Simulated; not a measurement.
# CHAlFSi: results and run times by method

CHAlFSi (SMILES [F][Al+][CH]=[Si]) has 5 atoms, and is taken here with a charge of +1 and with spin multiplicity 1. A run at the CCSD(T)/def2-TZVPP level (160 basis functions) needed 62 s, on 1 thread of an AMD EPYC (Zen 3). Every run below took under five minutes.

Neighbour distances: Al–F 1.62 Å, Si–C 1.74 Å, Al–C 1.83 Å, C–H 1.11 Å. Single points, computed with an electronic-structure code. Each run used 1 thread of an AMD EPYC (Zen 3).

| Method | Basis | Energy (hartree) | Correlation energy (hartree) | HOMO–LUMO gap (eV) | Wall time | Notes |
| --- | --- | --- | --- | --- | --- | --- |
| PBE0 | def2-TZVPD (172 functions) | −669.88627 | – | 4.70 | 12 s | also forces |
| CCSD(T) | def2-TZVPP (160 functions) | −669.15403 | −0.59051 | – | 62 s | 12 frozen orbitals |

No ratio is drawn from the two times, since the runs differ in settings.

The CCSD(T)/def2-TZVPP run was launched with `dft run input.yaml --threads 1 --pin off --max-ram 2610MiB --events-out events.jsonl --progress --plain --runs-dir runs`.

Each time is the wall time of a single run on a shared host, where other jobs can slow it. The program was a development build of December 2026, and later builds may differ in speed. Unless noted, its times include a search for a lower state from other starts. The results hold for the settings shown, and need not be converged.
